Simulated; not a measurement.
# C6H12CuN2O4 at 3 levels of theory: results, times and hardware

C6H12CuN2O4 has 25 atoms, and is taken here with a charge of −1 and with spin multiplicity 1. A run at the PBE-QIDH/def2-TZVP level (489 basis functions) finished in 5.5 s, on one NVIDIA H100 GPU and 2 threads of an AMD EPYC 7R13 (Zen 3), building on an earlier run. Every run below took under ten seconds.

Neighbour distances include: Cu–O 2.04 Å, Cu–N 2.32 Å, C–O 1.27 Å, C–C 1.41 Å. Single points, run with an electronic-structure code. Settings: def2-TZVP (489 functions); no search from other starts; density fitting. Each one ran with one NVIDIA H100 GPU and 2 threads of an AMD EPYC 7R13 (Zen 3).
- PBE-D4 (started from an earlier run): 3.7 s; energy −2286.17521 hartree, HOMO–LUMO gap 0.10 eV
- PBE0-D4: 4.1 s; energy −2286.16058 hartree, HOMO–LUMO gap 2.33 eV
- PBE-QIDH (21 frozen orbitals; started from an earlier run): 5.5 s; energy −2285.73589 hartree

No ratio to PBE-D4 is drawn for PBE0-D4 or PBE-QIDH, because of different settings or a start from an earlier run. The highest filled level lies above zero in at least one run, where the extra charge is then held only by the finite basis.

The PBE-QIDH run was launched with `dft run in.yaml --threads 2 --pin off --events-out ev --progress --plain --max-ram 22528MiB --backend cuda --devices 0, --max-vram 18GiB`.

Each time is the wall time of a single run on a host shared with other jobs, which makes it rough. Other jobs may have used the GPU too. The times of the program are those of a development build of December 2026. Results belong to these settings; their convergence is not shown here.
